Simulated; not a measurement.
# What PBE and full CI cost for Te2

Te2 has 2 atoms, and is taken here with a charge of −2 and with spin multiplicity 3, which need not be its ground state. A run at the full CI/STO-3G level (54 basis functions) needed 2.8 s, on 1 thread of an Arm Neoverse V1. Every run below took under a minute.

Neighbour distances: Te–Te 2.85 Å. Single points, computed with an electronic-structure code. Settings: STO-3G (54 functions); unrestricted. Hardware for each run: 1 thread of an Arm Neoverse V1.

| Method | Energy (hartree) | Correlation energy (hartree) | Wall time | Notes |
| --- | --- | --- | --- | --- |
| PBE | −13096.81704 | – | 7.5 s |  |
| revPBE | −13097.35371 | – | 6.9 s |  |
| r²SCAN | −13098.44558 | – | 21 s |  |
| HF | −13093.79875 | – | 2.0 s |  |
| HSE06 | −13097.56521 | – | 7.5 s |  |
| PBE0 | −13097.51725 | – | 6.6 s |  |
| ωB97M-V | −13098.27793 | – | 41 s |  |
| B2PLYP | −13097.05107 | – | 5.1 s | 36 frozen orbitals |
| MP2 | −13093.80450 | −0.00575 | 2.7 s | 36 frozen orbitals |
| full CI | −13093.81110 | – | 2.8 s | 36 frozen orbitals |

No ratio to PBE is drawn for the higher levels, because of searches for a lower state.

The full CI run was launched with `dft run run.yaml --threads 1 --pin off --max-ram 2610MiB --events-out events.jsonl --progress --plain --runs-dir runs`.

Each time is the wall time of a single run on a shared host, where other jobs can slow it. The times of the program are those of a development build of December 2026. Unless noted, its times include a search for a lower state from other starts. Results belong to these settings; their convergence is not shown here.
